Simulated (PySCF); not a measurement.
# C7H4Br2O: results and run times by method

C7H4Br2O (SMILES O=C(Br)c1cccc(Br)c1) has 14 atoms, and is taken here as neutral and with spin multiplicity 1. An NMR calculation at the PBE0/pcSseg-1 level (238 basis functions) finished in 52 s in PySCF, on 1 thread of an Arm Neoverse V1. Every run below took under a minute.

Neighbour distances: C–Br 1.88 to 1.96 Å, C–O 1.18 Å, C–C 1.39 to 1.48 Å, C–H 1.09 Å. NMR calculations, computed with PySCF 2.14.0 (with in-house routines). Settings: pcSseg-1 (238 functions); density fitting. Hardware for each run: 1 thread of an Arm Neoverse V1.

| Method | Mean C shielding (ppm) | Mean H shielding (ppm) | HOMO–LUMO gap (eV) | Wall time | Notes |
| --- | --- | --- | --- | --- | --- |
| PBE0 | 37.1 | 22.95 | 5.09 | 52 s | continuum solvent, dimethylsulfoxide |
| WP04 | 24.5 | 23.83 | 4.17 | 54 s |  |

No ratio is drawn from the two times, since the runs differ in settings.

Each time is the wall time of a single run on a shared host, where other jobs can slow it. The results hold for the settings shown, and need not be converged.
